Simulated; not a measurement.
# The cost of calculations on C3H2Ca

C3H2Ca (SMILES [CH2][C][C][Ca]) has 6 atoms, and is taken here as neutral and with spin multiplicity 3, which need not be its ground state. A run at the PBE0/def2-TZVPD level (165 basis functions) finished in 13 s, on 1 thread of an Arm Neoverse V1. Every run below took under a minute.

Neighbour distances: Ca–C 2.31 Å, C–C 1.25 to 1.36 Å, C–H 1.08 Å. Single points, computed with an electronic-structure code. Settings: unrestricted. Each one ran with 1 thread of an Arm Neoverse V1.
- r²SCAN-D4 (def2-SVP, 76 functions; no search from other starts): 5.7 s; energy −792.70424 hartree
- HF (STO-3G, 30 functions): 0.36 s; energy −783.20504 hartree

No ratio is drawn from the two times, since the runs differ in settings. ⟨S²⟩ of the unrestricted determinant reaches 2.46, against 2.00 for a pure spin state.

Another geometry was used too. Neighbour distances: Ca–C 2.29 Å, C–C 1.26 to 1.36 Å, C–H 1.10 Å. Single point with forces, computed with an electronic-structure code. Settings: def2-TZVPD (165 functions); unrestricted. PBE0 took 13 s on 1 thread of an Arm Neoverse V1. Result: energy −792.70615 hartree, dipole 2.34 D.

The PBE0/def2-TZVPD run was launched with `dft run input.yaml --threads 1 --pin off --max-ram 2610MiB --events-out events.jsonl --progress --plain --runs-dir runs`.

Each time is the wall time of a single run on a host shared with other jobs, which makes it rough. The times of the program are those of a development build of December 2026. Unless noted, its times include a search for a lower state from other starts. Results belong to these settings; their convergence is not shown here.
